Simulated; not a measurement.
# SiBr4: results and run times by method

The system is a crystal of composition SiBr4. A run at the HSE06 level (5 atoms, 4×4×4 k mesh) finished in 18 min, on 1 thread of an Intel Xeon at 2.7 GHz.

Cell: 5 atoms, space group I-43m, edges of 7.096 Å, angles of 109.5°, 55.00 Å³ per atom. Single points with forces and stress, run with an electronic-structure code. Settings: a 4×4×4 k mesh; no spin polarisation. Hardware for each run: 1 thread of an Intel Xeon at 2.7 GHz.
- PBE (plane waves to 420 eV with PAW): 3.8 s; gap 4.26 eV, pressure 0.0 GPa, largest force 0.008 eV/Å
- r²SCAN (plane waves to 500 eV with PAW): 12 s; gap 4.89 eV, pressure −0.6 GPa, largest force 0.258 eV/Å
- HSE06 (plane waves to 420 eV with PAW; also bands on a path, DOS, populations and fields on a grid): 18 min; gap 5.56 eV, pressure −0.6 GPa, largest force 0.350 eV/Å

No ratio to PBE is drawn for r²SCAN or HSE06, since the runs differ in settings. The gap is 1.30 eV wider with HSE06 than with PBE.

The HSE06 run was launched with `dft run input.yaml --threads 1 --pin off --max-ram 2560MiB --backend cpu --events-out ev --progress --plain --runs-dir out`.

Times are wall-clock times, each measured once on a host shared with other jobs, which makes it rough. The program was a development build of December 2026, and later builds may differ in speed. Gaps are read on the k mesh, which can miss the band edges. Results belong to these settings; their convergence is not shown here.
